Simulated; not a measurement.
# Timings for SnGeSiH6: HF and r²SCAN

SnGeSiH6 (SMILES [SiH3][SnH2][GeH]) has 9 atoms, and is taken here as neutral and with spin multiplicity 1. A run at the r²SCAN-D4/def2-SVP level (106 basis functions) needed 2.4 s, on 2 threads of an AMD EPYC 7R43 (Zen 3).

Neighbour distances include: Sn–Ge 2.68 Å, Sn–Si 2.56 Å, Sn–H 1.72 Å, Ge–H 1.62 Å. Single points, computed with an electronic-structure code. Hardware for each run: 2 threads of an AMD EPYC 7R43 (Zen 3).

| Method | Basis | Energy (hartree) | HOMO–LUMO gap (eV) | Wall time | Notes |
| --- | --- | --- | --- | --- | --- |
| r²SCAN-D4 | def2-SVP (106 functions) | −2584.02683 | 1.94 | 2.4 s | no search from other starts; core potential |
| HF | STO-3G (60 functions) | −8304.10683 | – | 0.95 s |  |

No cost ratio is given, since the runs differ in settings.

The r²SCAN-D4/def2-SVP run was launched with `dft run input.yaml --threads 2 --pin off --max-ram 4350MiB --events-out events.jsonl --progress --plain --runs-dir runs`.

Each time is the wall time of a single run on a host shared with other jobs, which makes it rough. The times of the program are those of a development build of December 2026. Unless noted, its times include a search for a lower state from other starts. The results hold for the settings shown, and need not be converged.
